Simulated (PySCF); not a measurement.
# C2H7AlF: results and run times by method

C2H7AlF (SMILES FC[CH2][AlH3-]) has 11 atoms, and is taken here with a charge of −1 and with spin multiplicity 1. A run at the CCSD(T)/6-311+G** level (138 basis functions) took 2.8 min in PySCF, on 1 thread of an Intel Xeon at 2.7 GHz. Every run below took under five minutes.

Neighbour distances include: Al–C 2.07 Å, C–F 1.39 Å, C–C 1.52 Å, Al–H 1.60 to 1.62 Å. Single points, run with PySCF 2.14.0. Each one ran with 1 thread of an Intel Xeon at 2.7 GHz.

| Method | Basis | Energy (hartree) | Correlation energy (hartree) | HOMO–LUMO gap (eV) | Wall time | Notes |
| --- | --- | --- | --- | --- | --- | --- |
| r²SCAN | def2-SVP (95 functions) | −422.37236 | – | 6.71 | 49 s | also forces |
| HF | def2-SVP (95 functions) | −420.94855 | – | 13.97 | 7.8 s | also forces |
| B3LYP | pcseg-1 (95 functions) | −422.70194 | – | 7.05 | 35 s | also forces |
| PBE0 | def2-SVP (95 functions) | −422.18414 | – | 7.99 | 39 s | also forces |
| MP2 | def2-TZVP (172 functions) | −421.93886 | −0.69327 | – | 2.1 min | 8 frozen orbitals; also forces |
| CCSD(T) | 6-311+G** (138 functions) | −421.89462 | −0.67381 | – | 2.8 min | 8 frozen orbitals |

With matching settings and hardware, PBE0/def2-SVP took about 5.0 times as long as HF/def2-SVP. No ratio to HF/def2-SVP is drawn for B3LYP/pcseg-1, MP2/def2-TZVP or CCSD(T)/6-311+G**, since the runs differ in settings.

The CCSD(T)/6-311+G** run was launched with `OMP_NUM_THREADS=1 python calc.py`.

Times are wall-clock times, each measured once on a host shared with other jobs, which makes it rough. The results hold for the settings shown, and need not be converged.
